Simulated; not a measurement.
# How long does CCSD(T) take for CH5GaOSi?

CH5GaOSi has 9 atoms, and is taken here as neutral and with spin multiplicity 1. A run at the CCSD(T)/def2-TZVPP level (222 basis functions) needed 87 s, on 4 threads of an Arm Neoverse V2. Every run below took under five minutes.

Neighbour distances include: Ga–O 1.79 Å, Si–C 1.89 Å, C–O 1.40 Å, Si–H 1.49 Å. Single points, run with an electronic-structure code. Each run used 4 threads of an Arm Neoverse V2.

| Method | Basis | Energy (hartree) | Correlation energy (hartree) | HOMO–LUMO gap (eV) | Dipole (D) | Wall time | Notes |
| --- | --- | --- | --- | --- | --- | --- | --- |
| PBE-D4 | def2-TZVPP (222 functions) | −2330.18173 | – | 4.28 | 0.57 | 2.2 s | also forces |
| r²SCAN-D4 | def2-TZVPP (222 functions) | −2330.65163 | – | 4.69 | 0.52 | 4.4 s | also forces |
| PBE0-D4 | def2-TZVPP (222 functions) | −2330.24999 | – | 6.25 | – | 2.7 s |  |
| ωB97M-V | def2-TZVPP (222 functions) | −2330.58014 | – | 10.22 | 0.59 | 9.0 s | also forces |
| ωB97X-V | def2-TZVPP (222 functions) | −2330.49002 | – | 10.46 | – | 6.5 s |  |
| B2PLYP | def2-TZVPP (222 functions) | −2330.18244 | – | – | – | 4.3 s | 16 frozen orbitals |
| MP2 | def2-QZVPP (423 functions) | −2328.97803 | −1.02699 | – | – | 17 s | 16 frozen orbitals |
| CCSD(T) | def2-TZVPP (222 functions) | −2328.69655 | −0.80029 | – | – | 87 s | 16 frozen orbitals |

At the same numerical settings on the same kind of machine, r²SCAN-D4/def2-TZVPP took about 2.0 times as long as PBE-D4/def2-TZVPP, and ωB97M-V/def2-TZVPP about 4.2 times. No ratio to PBE-D4/def2-TZVPP is drawn for the other higher levels, since the runs differ in settings.

The CCSD(T)/def2-TZVPP run was launched with `dft run in.yaml --threads 4 --pin off --events-out ev --progress --plain --max-ram 10444MiB`.

Times are wall-clock times, each measured once on a host shared with other jobs, which makes it rough. The times of the program are those of a development build of December 2026. Unless noted, its times include a search for a lower state from other starts. Results belong to these settings; their convergence is not shown here.
